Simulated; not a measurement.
# The cost of calculations on SnSiNH3Cl

SnSiNH3Cl (SMILES [SiH2][NH][Sn][Cl]) has 7 atoms, and is taken here as neutral and with spin multiplicity 2. A run at the r²SCAN-D4/def2-SVP level (91 basis functions) finished in 3.3 s, on 2 threads of an AMD EPYC 7R43 (Zen 3).

Neighbour distances include: Sn–Cl 2.37 Å, Sn–N 2.12 Å, Si–N 1.71 Å, Si–H 1.45 to 1.46 Å. Single points, computed with an electronic-structure code. Settings: unrestricted. Each one ran with 2 threads of an AMD EPYC 7R43 (Zen 3).
- r²SCAN-D4 (def2-SVP, 91 functions; no search from other starts; core potential): 3.3 s; energy −1020.30614 hartree
- HF (STO-3G, 53 functions): 3.3 s; energy −6759.00050 hartree

No cost ratio is given, since the runs differ in settings.

The r²SCAN-D4/def2-SVP run was launched with `dft run input.yaml --threads 2 --pin off --max-ram 4350MiB --events-out events.jsonl --progress --plain --runs-dir runs`.

Times are wall-clock times, each measured once on a shared host, where other jobs can slow it. The program was a development build of December 2026, and later builds may differ in speed. Unless noted, its times include a search for a lower state from other starts. Results belong to these settings; their convergence is not shown here.
